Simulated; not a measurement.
# NbAl2N3 at 2 levels of theory: results, times and hardware

The system is a crystal of composition NbAl2N3. A run at the r²SCAN level (12 atoms, 6×6×8 k mesh) took 2.2 min, on 1 thread of an AMD EPYC (Zen 3). Every run below took under ten minutes.

Cell: 12 atoms, space group Cmc2_1, edges of 5.806, 5.806 and 4.649 Å, angles of 90°, 90° and 59.8°, 11.28 Å³ per atom. Single points with forces and stress, computed with an electronic-structure code. Settings: a 6×6×8 k mesh; no spin polarisation. Hardware for each run: 1 thread of an AMD EPYC (Zen 3).

| Method | Basis | Gap (eV) | Pressure (GPa) | Largest force (eV/Å) | Wall time | Notes |
| --- | --- | --- | --- | --- | --- | --- |
| PBE | PAW, 420 eV | none | 0.0 | 0.003 | 5.8 min | also bands on a path, DOS, populations and fields on a grid |
| r²SCAN | PAW, 500 eV | none | −3.6 | 0.184 | 2.2 min |  |

No cost ratio is given, since the runs differ in settings.

The r²SCAN run was launched with `dft run input.yaml --threads 1 --pin off --max-ram 2560MiB --backend cpu --events-out ev --progress --plain --runs-dir out`.

Times are wall-clock times, each measured once on a host shared with other jobs, which makes it rough. The program was a development build of December 2026, and later builds may differ in speed. Results belong to these settings; their convergence is not shown here.
